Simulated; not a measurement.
# Al16CHO23: results and run times by method

The system is a supercell of composition Al16CHO23. A run at the HSE06 level (41 atoms, 1×1×1 shifted k mesh) finished in 47 s, on 8 threads of an Arm Neoverse V2, building on an earlier run. Every run below took under a minute.

Cell: 41 atoms, edges of 5.181, 10.361 and 10.361 Å, angles of 55.3°, 8.54 Å³ per atom. Single points with forces, run with an electronic-structure code. Settings: a 1×1×1 shifted k mesh; spin-polarised; total moment held. Each run used 8 threads of an Arm Neoverse V2.
- LDA (plane waves to 420 eV with PAW (an earlier set)): 4.0 s; gap 1.03 eV, largest force 0.262 eV/Å, net moment 1.00 μB
- PBE (plane waves to 550 eV with PAW (an earlier set)): 5.8 s; gap 1.45 eV, largest force 0.030 eV/Å, net moment 1.00 μB
- r²SCAN (plane waves to 500 eV with PAW (an earlier set)): 9.1 s; gap 2.26 eV, largest force 0.341 eV/Å, net moment 1.00 μB
- HSE06 (plane waves to 420 eV with PAW (an earlier set); started from an earlier run; also populations, field gradients and analysis of states): 47 s; gap 3.23 eV, largest force 0.270 eV/Å, net moment 1.00 μB

No ratio to PBE is drawn for r²SCAN or HSE06, since the runs differ in settings. The gap is 2.20 eV wider with HSE06 than with LDA.

The HSE06 run was launched with `dft run input.yaml --threads 8 --pin off --max-ram 19783MiB --backend cpu --events-out ev --progress --plain --runs-dir out`.

Times are wall-clock times, each measured once on a host shared with other jobs, which makes it rough. The program was a development build of December 2026, and later builds may differ in speed. With spin, its times can include a search for a lower state. Gaps lie between the cell's highest filled and lowest empty level on the k mesh. The 1×1×1 mesh is coarse, and a denser one would cost more. The results hold for the settings shown, and need not be converged.
